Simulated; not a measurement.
# Timings for C9H25N3Si: PBE and PBE0

C9H25N3Si has 38 atoms, and is taken here with a charge of +1 and with spin multiplicity 2. A run at the PBE0-D4/def2-SVP level (311 basis functions) finished in 1.7 min, on 4 threads of an Arm Neoverse N1. Every run below took under five minutes.

Neighbour distances include: Si–N 1.75 Å, C–N 1.45 to 1.46 Å, C–C 1.53 Å, Si–H 1.51 Å. Single points, run with an electronic-structure code. Settings: def2-SVP (311 functions); unrestricted; no search from other starts. Each run used 4 threads of an Arm Neoverse N1.
- PBE-D4 (started from an earlier run): 24 s; energy −810.26140 hartree
- PBE0-D4: 1.7 min; energy −810.35960 hartree

No ratio is drawn from the two times, since the runs differ in settings.

The PBE0-D4 run was launched with `dft run in.yaml --threads 4 --pin off --events-out ev --progress --plain --max-ram 6963MiB`.

Times are wall-clock times, each measured once on a host shared with other jobs, which makes it rough. The times of the program are those of a development build of December 2026. The results hold for the settings shown, and need not be converged.
